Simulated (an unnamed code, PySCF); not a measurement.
How long does CCSD(T) take for C4H3ClN2O?

C4H3ClN2O (SMILES O=Cc1n[nH]cc1Cl) has 11 atoms, and is taken here as neutral and with spin multiplicity 1. A run at the CCSD(T)/def2-SVP level (131 basis functions) took 22 s in the unnamed code, on 4 threads of an Arm Neoverse V1.

Neighbour distances include: C–Cl 1.72 Å, C–O 1.21 Å, N–N 1.33 Å, C–N 1.34 to 1.36 Å. Single points, run with the unnamed code. Each one ran with 4 threads of an Arm Neoverse V1.

Method   Basis                       Energy (hartree)  Correlation energy (hartree)  Wall time  Notes
MP2      def2-TZVPP (301 functions)  −798.01414        −1.44263                      8.1 s      12 frozen orbitals
CCSD(T)  def2-SVP (131 functions)    −797.25943        −1.23464                      22 s       12 frozen orbitals

No ratio is drawn from the two times, since the runs differ in settings.

Another geometry was used too. Neighbour distances include: C–Cl 1.70 Å, C–O 1.20 Å, N–N 1.31 Å, C–N 1.33 to 1.35 Å. TDDFT calculation with polarisability and fields on a grid, run with PySCF 2.14.0 (with in-house routines). Settings: def2-SVPD (194 functions); density fitting; continuum solvent, acetonitrile; ωB97X-D (6 singlets). Result: lowest singlet excitation 4.09 eV, HOMO–LUMO gap 9.26 eV.

Another geometry was used too. Neighbour distances include: C–Cl 1.71 Å, C–O 1.20 Å, N–N 1.31 Å, C–N 1.33 to 1.35 Å. Single point, computed with the unnamed code. Settings: def2-SVP (131 functions); no search from other starts. r²SCAN-D4 took 1.6 s on 4 threads of an Arm Neoverse V1. Result: energy −798.51502 hartree.

The CCSD(T)/def2-SVP run was launched with:
    dft run input.yaml --threads 4 --pin off --max-ram 7830MiB --events-out events.jsonl --progress --plain --runs-dir runs

Times are wall-clock times, each measured once on a host shared with other jobs, which makes it rough. The unnamed code was a development build of December 2026, and later builds may differ in speed. Unless noted, its times include a search for a lower state from other starts. Results belong to these settings; their convergence is not shown here.
